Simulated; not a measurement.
Timings for C2H4FO: BLYP and HSE06

C2H4FO (SMILES [CH2]OCF) has 8 atoms, and is taken here as neutral and with spin multiplicity 4, which need not be its ground state. A run at the HSE06-D3(BJ)-ATM/x2c-TZVPPall level (180 basis functions) finished in 12 s, on 4 threads of an Arm Neoverse V2. Every run below took under a minute.

Neighbour distances: C–F 1.31 Å, C–O 1.28 to 1.38 Å, C–H 0.84 to 1.32 Å. The geometry need not be a minimum. Single point with forces, computed with an electronic-structure code. Settings: x2c-TZVPPall (180 functions); unrestricted. HSE06-D3(BJ)-ATM took 12 s on 4 threads of an Arm Neoverse V2. Result: energy −253.20758 hartree, dipole 2.47 D.

Another geometry was used too. Neighbour distances: C–F 1.43 Å, C–O 1.32 to 1.39 Å, C–H 1.07 to 1.13 Å. The geometry need not be a minimum. Single point with forces, run with an electronic-structure code. Settings: cc-pVTZ (176 functions); unrestricted. BLYP-D4 took 6.0 s on 4 threads of an Arm Neoverse V2. Result: energy −253.33843 hartree, dipole 1.43 D.

The HSE06-D3(BJ)-ATM/x2c-TZVPPall run was launched with:
    dft run in.yaml --threads 4 --pin off --events-out ev --progress --plain --max-ram 10444MiB

Times are wall-clock times, each measured once on a shared host, where other jobs can slow it. The times of the program are those of a development build of December 2026. Unless noted, its times include a search for a lower state from other starts. The results hold for the settings shown, and need not be converged.
